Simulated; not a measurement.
# CH2CuIMg: results and run times by method

CH2CuIMg has 6 atoms, and is taken here as neutral and with spin multiplicity 1. A run at the CCSD(T)/def2-SVP level (99 basis functions) needed 45 s, on 1 thread of an Intel Xeon at 2.5 GHz (Skylake/Cascade Lake). Every run below took under a minute.

Neighbour distances include: Mg–I 2.58 Å, Mg–Cu 2.80 Å, Cu–C 1.86 Å, Mg–C 2.06 Å. Single points, run with an electronic-structure code. Settings: core potential. Hardware for each run: 1 thread of an Intel Xeon at 2.5 GHz (Skylake/Cascade Lake).

| Method | Basis | Energy (hartree) | Correlation energy (hartree) | HOMO–LUMO gap (eV) | Dipole (D) | Wall time | Notes |
| --- | --- | --- | --- | --- | --- | --- | --- |
| PBE0 | def2-TZVPD (197 functions) | −2177.29864 | – | 4.08 | 3.39 | 38 s | also forces |
| MP2 | def2-TZVPP (205 functions) | −2176.03762 | −1.75629 | – | – | 38 s | 11 frozen orbitals |
| CCSD(T) | def2-SVP (99 functions) | −2174.63598 | −0.71020 | – | – | 45 s | 11 frozen orbitals |

No ratio to PBE0/def2-TZVPD is drawn for MP2/def2-TZVPP or CCSD(T)/def2-SVP, since the runs differ in settings.

Another geometry was used too. Neighbour distances include: Mg–I 2.69 Å, Mg–Cu 2.97 Å, Cu–C 1.91 Å, Mg–C 2.06 Å. Single point, computed with an electronic-structure code. Settings: def2-SVP (99 functions); no search from other starts; core potential. r²SCAN-D4 took 7.5 s on 1 thread of an Intel Xeon at 2.5 GHz (Skylake/Cascade Lake). Result: energy −2177.35879 hartree.

The CCSD(T)/def2-SVP run was launched with `dft run input.yaml --threads 1 --pin off --max-ram 2610MiB --events-out events.jsonl --progress --plain --runs-dir runs`.

Each time is the wall time of a single run on a host shared with other jobs, which makes it rough. The program was a development build of December 2026, and later builds may differ in speed. Unless noted, its times include a search for a lower state from other starts. The results hold for the settings shown, and need not be converged.
